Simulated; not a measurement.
# VN: results and run times by method

VN has 2 atoms, and is taken here as neutral and with spin multiplicity 5, which need not be its ground state. A run at the RPA@PBE/def2-SVP level (45 basis functions) finished in 21 s, on 1 thread of an AMD EPYC 7R13 (Zen 3). Every run below took under a minute.

Neighbour distances: V–N 1.62 Å. Single points, computed with an electronic-structure code. Settings: def2-SVP (45 functions); unrestricted. Each one ran with 1 thread of an AMD EPYC 7R13 (Zen 3).

| Method | Energy (hartree) | Correlation energy (hartree) | Wall time | Notes |
| --- | --- | --- | --- | --- |
| PBE | −998.14112 | – | 16 s |  |
| r²SCAN | −998.36827 | – | 26 s |  |
| HF | −997.02155 | – | 11 s |  |
| B3LYP | −998.43217 | – | 7.5 s |  |
| PBE0 | −998.14407 | – | 7.5 s |  |
| ωB97M-V | −998.32197 | – | 41 s |  |
| B2PLYP | −998.09252 | – | 14 s | 10 frozen orbitals |
| RPA@PBE | −997.40615 | −0.44515 | 21 s | 10 frozen orbitals |

No ratio to PBE is drawn for the higher levels, because of searches for a lower state. ⟨S²⟩ of the unrestricted determinant reaches 6.54, against 6.00 for a pure spin state.

The RPA@PBE run was launched with `dft run in.yaml --threads 1 --pin off --events-out ev --progress --plain --max-ram 4096MiB --backend cpu`.

Times are wall-clock times, each measured once on a host shared with other jobs, which makes it rough. The times of the program are those of a development build of December 2026. Unless noted, its times include a search for a lower state from other starts. The results hold for the settings shown, and need not be converged.
